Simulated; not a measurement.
# C2H3GeN at 2 levels of theory: results, times and hardware

C2H3GeN (SMILES C1[CH]2[Ge-]=[N+]12) has 7 atoms, and is taken here as neutral and with spin multiplicity 1. A run at the r²SCAN-D4/def2-SVP level (89 basis functions) finished in 1.4 s, on 2 threads of an Arm Neoverse V2. Every run below took under ten seconds.

Neighbour distances include: Ge–N 1.86 Å, Ge–C 1.94 Å, C–N 1.44 to 1.52 Å, C–C 1.47 Å. Single points, run with an electronic-structure code. Each run used 2 threads of an Arm Neoverse V2.

| Method | Basis | Energy (hartree) | Wall time | Notes |
| --- | --- | --- | --- | --- |
| r²SCAN-D4 | def2-SVP (89 functions) | −2209.22412 | 1.4 s | no search from other starts |
| HF | STO-3G (36 functions) | −2181.93011 | 0.14 s |  |

No ratio is drawn from the two times, since the runs differ in settings.

The r²SCAN-D4/def2-SVP run was launched with `dft run input.yaml --threads 2 --pin off --max-ram 4350MiB --events-out events.jsonl --progress --plain --runs-dir runs`.

Each time is the wall time of a single run on a shared host, where other jobs can slow it. The times of the program are those of a development build of December 2026. Unless noted, its times include a search for a lower state from other starts. Results belong to these settings; their convergence is not shown here.
